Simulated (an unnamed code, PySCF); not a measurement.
# How long does PBE0 take for C4H2N2Se?

C4H2N2Se (SMILES C#Cc1cn[se]n1) has 9 atoms, and is taken here as neutral and with spin multiplicity 1. A TDDFT calculation at the PBE0/def2-SVPD level (177 basis functions) took 21 s in PySCF, on 1 thread of an Arm Neoverse V1.

Neighbour distances: N–Se 1.76 to 1.77 Å, C–N 1.30 to 1.32 Å, C–C 1.20 to 1.43 Å, C–H 1.05 to 1.08 Å. Single points, computed with the unnamed code. Each one ran with 2 threads of an Intel Xeon.
- r²SCAN-D4 (def2-SVP, 126 functions; no search from other starts): energy −2663.93783 hartree
- HF (STO-3G, 50 functions): energy −2631.68156 hartree

Neighbour distances: N–Se 1.76 to 1.77 Å, C–N 1.30 to 1.32 Å, C–C 1.20 to 1.43 Å, C–H 1.05 to 1.08 Å. TDDFT calculation with polarisability, computed with PySCF 2.14.0 (with in-house routines). Settings: def2-SVPD (177 functions); density fitting. PBE0 (3 singlets and 5 triplets) took 21 s on 1 thread of an Arm Neoverse V1. Result: lowest singlet excitation 4.45 eV, HOMO–LUMO gap 5.22 eV.

The r²SCAN-D4/def2-SVP run was launched with `dft run input.yaml --threads 2 --pin off --max-ram 4350MiB --events-out events.jsonl --progress --plain --runs-dir runs`.

Times are wall-clock times, each measured once on a host shared with other jobs, which makes it rough. The unnamed code was a development build of December 2026. The results hold for the settings shown, and need not be converged.
